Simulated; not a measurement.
# Timings for CH6SiTe: r²SCAN and BHLYP

CH6SiTe (SMILES [SiH3]C[TeH]) has 9 atoms, and is taken here as neutral and with spin multiplicity 3, which need not be its ground state. A run at the BHLYP-D4/def2-mTZVPP level (112 basis functions) took 6.5 s, on 2 threads of an Arm Neoverse V1. Every run below took under a minute.

Neighbour distances include: C–Te 2.15 Å, Si–C 1.87 Å, Te–H 1.66 Å, Si–H 1.49 Å. Single points with forces, run with an electronic-structure code. Settings: def2-mTZVPP (112 functions); core potential. Hardware for each run: 2 threads of an Arm Neoverse V1.

| Method | Energy (hartree) | Dipole (D) | Wall time | Notes |
| --- | --- | --- | --- | --- |
| r²SCAN+rVV10 | −599.07295 | 1.12 | 16 s | restricted open-shell |
| BHLYP-D4 | −599.01830 | 1.04 | 6.5 s | unrestricted |

No ratio is drawn from the two times, since the runs differ in settings.

The BHLYP-D4 run was launched with `dft run in.yaml --threads 2 --pin off --events-out ev --progress --plain --max-ram 4352MiB`.

Each time is the wall time of a single run on a shared host, where other jobs can slow it. The times of the program are those of a development build of December 2026. Unless noted, its times include a search for a lower state from other starts. The results hold for the settings shown, and need not be converged.
